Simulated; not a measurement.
# What r²SCAN and r²SCAN50 cost for B2H4S2

B2H4S2 has 8 atoms, and is taken here with a charge of +1 and with spin multiplicity 2. A run at the r²SCAN50/6-31G* level (72 basis functions) needed 4.5 s, on 2 threads of an Intel Xeon Platinum 8124M. Every run below took under ten seconds.

Neighbour distances: B–S 1.78 to 1.82 Å, S–H 1.34 Å, B–H 1.19 Å. Single points, run with an electronic-structure code. Each one ran with 2 threads of an Intel Xeon Platinum 8124M.

| Method | Basis | Energy (hartree) | Wall time | Notes |
| --- | --- | --- | --- | --- |
| r²SCAN+rVV10 | def2-mTZVP (94 functions) | −848.03525 | 8.5 s | unrestricted |
| r²SCAN50 | 6-31G* (72 functions) | −848.01921 | 4.5 s | restricted open-shell |

No ratio is drawn from the two times, since the runs differ in settings.

The r²SCAN50/6-31G* run was launched with `dft run in.yaml --threads 2 --pin off --events-out ev --progress --plain --max-ram 4352MiB`.

Each time is the wall time of a single run on a host shared with other jobs, which makes it rough. The times of the program are those of a development build of December 2026. Unless noted, its times include a search for a lower state from other starts. Results belong to these settings; their convergence is not shown here.
